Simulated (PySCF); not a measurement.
# Timings for C5H8F2O: mPW1PW91 and PBE0

C5H8F2O (SMILES FC1CCCOC1F) has 16 atoms, and is taken here as neutral and with spin multiplicity 1. An NMR calculation at the PBE0/pcSseg-1 level (176 basis functions) took 27 s in PySCF, on 1 thread of an Arm Neoverse V1. Every run below took under a minute.

Neighbour distances: C–F 1.37 to 1.38 Å, C–O 1.37 to 1.43 Å, C–C 1.52 to 1.54 Å, C–H 1.09 to 1.10 Å. NMR calculations with field gradients, run with PySCF 2.14.0 (with in-house routines). Settings: pcSseg-1 (176 functions); density fitting. Each one ran with 1 thread of an Arm Neoverse V1.
- PBE0: 27 s; mean C shielding 122.6 ppm, mean H shielding 28.47 ppm, HOMO–LUMO gap 9.32 eV
- mPW1PW91 (continuum solvent, dimethylsulfoxide): 26 s; mean C shielding 121.5 ppm, mean H shielding 28.35 ppm, HOMO–LUMO gap 9.67 eV

No cost ratio is given, since the runs differ in settings.

Each time is the wall time of a single run on a host shared with other jobs, which makes it rough. Results belong to these settings; their convergence is not shown here.
